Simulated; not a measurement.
# How long does CCSD(T) take for C4H9BO2?

C4H9BO2 (SMILES CC1CC1B(O)O) has 16 atoms, and is taken here as neutral and with spin multiplicity 1. A run at the CCSD(T)/def2-SVP level (143 basis functions) finished in 36 s, on 4 threads of an Arm Neoverse V1. Every run below took under a minute.

Neighbour distances include: B–O 1.36 to 1.37 Å, C–C 1.49 to 1.52 Å, B–C 1.56 Å, O–H 0.96 to 0.97 Å. Single points, run with an electronic-structure code. Each one ran with 4 threads of an Arm Neoverse V1.
- MP2 (def2-TZVPP, 343 functions; 7 frozen orbitals): 9.3 s; energy −332.60842 hartree, correlation energy −1.25557 hartree
- CCSD(T) (def2-SVP, 143 functions; 7 frozen orbitals): 36 s; energy −332.07644 hartree, correlation energy −1.10239 hartree

No cost ratio is given, since the runs differ in settings.

Another geometry was used too. Neighbour distances include: B–O 1.35 to 1.36 Å, C–C 1.49 to 1.51 Å, B–C 1.57 Å, O–H 0.96 Å. Single point, run with an electronic-structure code. Settings: def2-SVP (143 functions); no search from other starts. r²SCAN-D4 took 2.0 s on 4 threads of an Arm Neoverse V1. Result: energy −332.80131 hartree.

The CCSD(T)/def2-SVP run was launched with `dft run input.yaml --threads 4 --pin off --max-ram 7830MiB --events-out events.jsonl --progress --plain --runs-dir runs`.

Times are wall-clock times, each measured once on a shared host, where other jobs can slow it. The times of the program are those of a development build of December 2026. Unless noted, its times include a search for a lower state from other starts. Results belong to these settings; their convergence is not shown here.
